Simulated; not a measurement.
# C2H at 2 levels of theory: results, times and hardware

C2H has 3 atoms, and is taken here with a charge of +1 and with spin multiplicity 1. A run at the r²SCAN-D4/def2-SVP level (33 basis functions) needed 1.2 s, on 1 thread of an Intel Xeon at 2.5 GHz (Skylake/Cascade Lake). Every run below took under ten seconds.

Neighbour distances: C–C 1.18 Å, C–H 1.32 to 1.34 Å. Single points, computed with an electronic-structure code. Each run used 1 thread of an Intel Xeon at 2.5 GHz (Skylake/Cascade Lake).

| Method | Basis | Energy (hartree) | Wall time | Notes |
| --- | --- | --- | --- | --- |
| r²SCAN-D4 | def2-SVP (33 functions) | −75.97693 | 1.2 s | no search from other starts |
| HF | STO-3G (11 functions) | −74.65462 | 0.45 s |  |

No cost ratio is given, since the runs differ in settings.

The r²SCAN-D4/def2-SVP run was launched with `dft run input.yaml --threads 1 --pin off --max-ram 2610MiB --events-out events.jsonl --progress --plain --runs-dir runs`.

Each time is the wall time of a single run on a host shared with other jobs, which makes it rough. The times of the program are those of a development build of December 2026. Unless noted, its times include a search for a lower state from other starts. Results belong to these settings; their convergence is not shown here.
